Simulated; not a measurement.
# C2H5S2: results and run times by method

C2H5S2 (SMILES [CH2]SSC) has 9 atoms, and is taken here as neutral and with spin multiplicity 2. A run at the CCSD(T)/def2-TZVPP level (216 basis functions) finished in 2.8 min, on 4 threads of an Arm Neoverse V2. Every run below took under five minutes.

Neighbour distances: S–S 2.04 Å, C–S 1.70 to 1.80 Å, C–H 1.08 to 1.09 Å. Single points, run with an electronic-structure code. Settings: unrestricted.

| Method | Basis | Energy (hartree) | Correlation energy (hartree) | Dipole (D) | Wall time | Hardware | Notes |
| --- | --- | --- | --- | --- | --- | --- | --- |
| LDA | def2-TZVPP (216 functions) | −872.11560 | – | – | 1.2 s | 4 threads, Arm Neoverse V2 |  |
| BLYP-D4 | def2-TZVPP (216 functions) | −875.57939 | – | – | 2.1 s | 4 threads, Arm Neoverse V2 |  |
| B97M-V | def2-TZVPP (216 functions) | −875.40735 | – | – | 8.5 s | 4 threads, Arm Neoverse V2 |  |
| r²SCAN-D4 | def2-TZVPP (216 functions) | −875.51138 | – | 1.71 | 4.8 s | 4 threads, Arm Neoverse V2 | also forces |
| HF | 3-21G (54 functions) | −869.25414 | – | – | 1.0 s | 1 thread, Arm Neoverse V2 |  |
| BHLYP-D4 | def2-TZVPP (216 functions) | −875.56104 | – | – | 4.0 s | 4 threads, Arm Neoverse V2 |  |
| HSE06-D4 | def2-TZVPP (216 functions) | −875.22200 | – | – | 3.4 s | 4 threads, Arm Neoverse V2 |  |
| PBE0-D4 | def2-TZVPP (216 functions) | −875.24200 | – | – | 3.1 s | 4 threads, Arm Neoverse V2 |  |
| PBE-QIDH | def2-TZVPP (216 functions) | −875.04794 | – | – | 4.6 s | 4 threads, Arm Neoverse V2 | 12 frozen orbitals |
| MP2 | def2-QZVPP (404 functions) | −874.47320 | −0.72713 | – | 17 s | 4 threads, Arm Neoverse V2 | 12 frozen orbitals |
| RPA@PBE | def2-TZVPP (216 functions) | −874.82591 | −1.16083 | – | 4.6 s | 4 threads, Arm Neoverse V2 | 12 frozen orbitals |
| CCSD(T) | def2-TZVPP (216 functions) | −874.48120 | −0.76178 | – | 2.8 min | 4 threads, Arm Neoverse V2 | 12 frozen orbitals |

No ratio to LDA/def2-TZVPP is drawn for the higher levels, because of different settings or searches for a lower state.

The CCSD(T)/def2-TZVPP run was launched with `dft run in.yaml --threads 4 --pin off --events-out ev --progress --plain --max-ram 10444MiB`.

Times are wall-clock times, each measured once on a host shared with other jobs, which makes it rough. The program was a development build of December 2026, and later builds may differ in speed. Unless noted, its times include a search for a lower state from other starts. Results belong to these settings; their convergence is not shown here.
